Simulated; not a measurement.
# How long does CCSD(T) take for C2H4BN?

C2H4BN (SMILES C=C1BN1) has 8 atoms, and is taken here as neutral and with spin multiplicity 1. A run at the CCSD(T)/def2-TZVPP level (180 basis functions) finished in 23 s, on 2 threads of a virtual AMD Turin. Every run below took under a minute.

Neighbour distances include: C–N 1.40 Å, C–C 1.32 Å, B–N 1.37 Å, B–C 1.51 Å. Single points, computed with an electronic-structure code. Settings: def2-TZVPP (180 functions). Each one ran with 2 threads of a virtual AMD Turin.

| Method | Energy (hartree) | Correlation energy (hartree) | HOMO–LUMO gap (eV) | Wall time | Notes |
| --- | --- | --- | --- | --- | --- |
| PBE-D4 | −158.01678 | – | – | 1.1 s |  |
| r²SCAN-D4 | −158.12640 | – | – | 1.9 s |  |
| B3LYP-D4 | −158.23904 | – | – | 1.6 s |  |
| PBE0-D4 | −158.02986 | – | 5.87 | 1.8 s |  |
| ωB97M-V | −158.15447 | – | – | 4.4 s |  |
| CCSD(T) | −157.86717 | −0.67032 | – | 23 s | 4 frozen orbitals |

At the same numerical settings on the same kind of machine, r²SCAN-D4 took about 1.7 times as long as PBE-D4, ωB97M-V about 3.9 times and CCSD(T) about 21 times.

Neighbour distances at the start include: C–N 1.41 Å, C–C 1.31 Å, B–N 1.37 Å, B–C 1.51 Å. Geometry optimisations, run with an electronic-structure code.

| Method | Basis | Energy (hartree) | Dipole (D) | Wall time | Hardware |
| --- | --- | --- | --- | --- | --- |
| r²SCAN-D4 | STO-3G (24 functions) | −156.08997 | 1.84 | 11 s | 1 thread, Arm Neoverse V2 |
| PBE0-D4 | def2-TZVP (148 functions) | −158.02818 | 1.92 | 14 s | 2 threads, virtual AMD Turin |

No cost ratio is given, since the runs differ in hardware and settings.

The CCSD(T)/def2-TZVPP run was launched with `dft run in.yaml --threads 2 --pin off --events-out ev --progress --plain --max-ram 4352MiB`.

Each time is the wall time of a single run on a shared host, where other jobs can slow it. The times of the program are those of a development build of December 2026. Unless noted, its times include a search for a lower state from other starts. Results belong to these settings; their convergence is not shown here.
